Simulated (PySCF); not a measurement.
C7H7N at 3 levels of theory: results, times and hardware

C7H7N (SMILES N#CC12CC3C(C1)C32) has 15 atoms, and is taken here as neutral and with spin multiplicity 1. An NMR calculation at the PBE0/pcSseg-1 level (171 basis functions) needed 11 s in PySCF, on 1 thread of an AMD EPYC 9R45 (Zen 5). Every run below took under a minute.

Neighbour distances: C–N 1.15 Å, C–C 1.42 to 1.57 Å, C–H 1.07 to 1.09 Å. NMR calculations, run with PySCF 2.14.0 (with in-house routines). Settings: density fitting. Hardware for each run: 1 thread of an AMD EPYC 9R45 (Zen 5).

Method  Basis                        Mean C shielding (ppm)  Mean H shielding (ppm)  HOMO–LUMO gap (eV)  Wall time  Notes
KT2     pcSseg-1 (171 functions)     139.6                   29.14                   5.97                19 s       also field gradients
revPBE  aug-cc-pVDZ (247 functions)  149.4                   29.42                   5.77                32 s
PBE0    pcSseg-1 (171 functions)     140.8                   29.14                   7.95                11 s       continuum solvent, dichloromethane

No ratio to KT2/pcSseg-1 is drawn for PBE0/pcSseg-1, since the runs differ in settings.

Each time is the wall time of a single run on a shared host, where other jobs can slow it. Results belong to these settings; their convergence is not shown here.
